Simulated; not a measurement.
# Timings for C4H12AlP: PBE, CCSD(T) and more

C4H12AlP has 18 atoms, and is taken here with a charge of +1 and with spin multiplicity 2. A run at the CCSD(T)/def2-SVP level (152 basis functions) took 2.0 min, on 4 threads of an Arm Neoverse V2, building on an earlier run. Every run below took under five minutes.

Neighbour distances include: C–P 1.75 to 1.83 Å, Al–C 2.03 to 2.13 Å, C–C 1.54 Å, P–H 1.42 to 1.44 Å. Single points, run with an electronic-structure code. Settings: unrestricted; no search from other starts. Each one ran with 4 threads of an Arm Neoverse V2.
- PBE-D4 (def2-TZVP, 270 functions; started from an earlier run): 9.0 s; energy −742.65844 hartree
- PBE0-D4 (def2-TZVP, 270 functions): 16 s; energy −742.73793 hartree
- ωB97X-V (def2-TZVP, 270 functions; started from an earlier run): 73 s; energy −743.02925 hartree
- CCSD(T) (def2-SVP, 152 functions; 14 frozen orbitals; started from an earlier run): 2.0 min; energy −741.35356 hartree, correlation energy −0.85838 hartree

No ratio to PBE-D4/def2-TZVP is drawn for PBE0-D4/def2-TZVP, ωB97X-V/def2-TZVP or CCSD(T)/def2-SVP, because of different settings or a start from an earlier run.

The CCSD(T)/def2-SVP run was launched with `dft run in.yaml --threads 4 --pin off --events-out ev --progress --plain --max-ram 4787MiB`.

Times are wall-clock times, each measured once on a shared host, where other jobs can slow it. The times of the program are those of a development build of December 2026. The results hold for the settings shown, and need not be converged.
